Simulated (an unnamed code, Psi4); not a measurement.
# SnH4S at 9 levels of theory: results, times and hardware

SnH4S has 6 atoms, and is taken here with a charge of +1 and with spin multiplicity 2. A run at the CCSD(T)/def2-TZVPP level (148 basis functions) finished in 44 s in the unnamed code, on 4 threads of an Arm Neoverse V1, building on an earlier run.

Neighbour distances: Sn–S 2.43 Å, Sn–H 1.71 to 1.72 Å, S–H 1.35 Å. Single points, run with the unnamed code. Settings: unrestricted; core potential. Each run used 4 threads of an Arm Neoverse V1.

| Method | Basis | Energy (hartree) | Correlation energy (hartree) | Wall time | Notes |
| --- | --- | --- | --- | --- | --- |
| PBE-D4 | def2-TZVP (111 functions) | −614.38497 | – | 1.2 s | no search from other starts; started from an earlier run |
| r²SCAN-D4 | def2-TZVP (111 functions) | −614.61494 | – | 2.8 s | no search from other starts; started from an earlier run |
| PBE0-D4 | def2-TZVP (111 functions) | −614.42712 | – | 1.5 s |  |
| CCSD(T) | def2-TZVPP (148 functions) | −613.44320 | −0.52675 | 44 s | 9 frozen orbitals; no search from other starts; started from an earlier run |

No ratio to PBE-D4/def2-TZVP is drawn for r²SCAN-D4/def2-TZVP, PBE0-D4/def2-TZVP or CCSD(T)/def2-TZVPP, because of different settings or a start from an earlier run.

Another geometry was used too. Neighbour distances: Sn–S 2.39 Å, Sn–H 1.66 to 1.68 Å, S–H 1.32 Å. Single points, run with Psi4 1.11. Settings: def2-TZVP (111 functions); unrestricted; core potential.

| Method | Energy (hartree) | Correlation energy (hartree) | Notes |
| --- | --- | --- | --- |
| HF | −612.91148 | – | also forces |
| HSE06 | −614.43794 | – |  |
| DSD-PBEP86 | −613.88147 | – | 9 frozen orbitals; density fitting for correlation |
| MP2 | −613.37286 | −0.46139 | 9 frozen orbitals |
| MP3 | −613.39735 | −0.48587 | 9 frozen orbitals |

No ratio to HF is drawn for the higher levels, since the runs differ in hardware or settings.

The CCSD(T)/def2-TZVPP run was launched with `dft run in.yaml --threads 4 --pin off --events-out ev --progress --plain --max-ram 3916MiB`.

Each time is the wall time of a single run on a host shared with other jobs, which makes it rough. The unnamed code was a development build of December 2026, and later builds may differ in speed. Unless noted, its times include a search for a lower state from other starts. Results belong to these settings; their convergence is not shown here.
